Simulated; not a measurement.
# How long does B3LYP take for CH3F2InSi?

CH3F2InSi has 8 atoms, and is taken here with a charge of −1 and with spin multiplicity 2. A run at the B3LYP/STO-3G level (54 basis functions) took 2.1 s, on 4 threads of an Intel Xeon 6975P-C (Granite Rapids). Every run below took under ten seconds.

Neighbour distances: In–C 2.33 Å, Si–C 1.89 Å, C–F 1.40 Å, Si–H 1.49 Å. Single point, computed with an electronic-structure code. Settings: def2-SVP (101 functions); unrestricted; core potential. LDA took 1.9 s on 4 threads of an Intel Xeon 6975P-C (Granite Rapids). Result: energy −715.80874 hartree.

Another geometry was used too. Neighbour distances: In–C 2.54 Å, Si–C 1.83 Å, C–F 1.41 to 1.66 Å, Si–H 1.35 to 1.70 Å. No bond of normal length joins CH2F2InSi and H, which come within 1.90 Å. The geometry need not be a minimum. Single point with forces, run with an electronic-structure code. Settings: STO-3G (54 functions); unrestricted. B3LYP took 2.1 s on 4 threads of an Intel Xeon 6975P-C (Granite Rapids). Result: energy −6206.76399 hartree.

The B3LYP/STO-3G run was launched with `dft run in.yaml --threads 4 --pin off --events-out ev --progress --plain --max-ram 10444MiB`.

Times are wall-clock times, each measured once on a shared host, where other jobs can slow it. The program was a development build of December 2026, and later builds may differ in speed. Unless noted, its times include a search for a lower state from other starts. Results belong to these settings; their convergence is not shown here.
